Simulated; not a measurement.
How long does HSE06 take for BSi52?

The system is a supercell of composition BSi52 with a charge of −1 per cell. A run at the HSE06 level (53 atoms, 1×1×1 shifted k mesh) finished in 32 s, on 8 threads of an AMD EPYC 9R45 (Zen 5), building on an earlier run. Every run below took under a minute.

Cell: 53 atoms, edges of 11.603 Å, angles of 60°, 20.84 Å³ per atom. Single points with forces, run with an electronic-structure code. Settings: no spin polarisation. Each one ran with 8 threads of an AMD EPYC 9R45 (Zen 5).

Method  Basis                         k mesh         Gap (eV)  Largest force (eV/Å)  Wall time  Notes
PBE     PAW (an earlier set), 420 eV  2×2×2 shifted  0.19      0.009                 4.9 s      started from an earlier run; also populations and analysis of states
r²SCAN  PAW (an earlier set), 500 eV  2×2×2 shifted  0.19      0.160                 13 s
HSE06   PAW (an earlier set), 420 eV  1×1×1 shifted  –         0.535                 32 s       started from an earlier run; also populations and analysis of states

No ratio to PBE is drawn for r²SCAN or HSE06, since the runs differ in settings. At one k point in this cell, the results of HSE06 may be off.

The HSE06 run was launched with:
    dft run input.yaml --threads 8 --pin off --max-ram 18841MiB --backend cpu --events-out ev --progress --plain --runs-dir out

Times are wall-clock times, each measured once on a shared host, where other jobs can slow it. The times of the program are those of a development build of December 2026. Gaps lie between the cell's highest filled and lowest empty level on the k mesh. The results hold for the settings shown, and need not be converged.
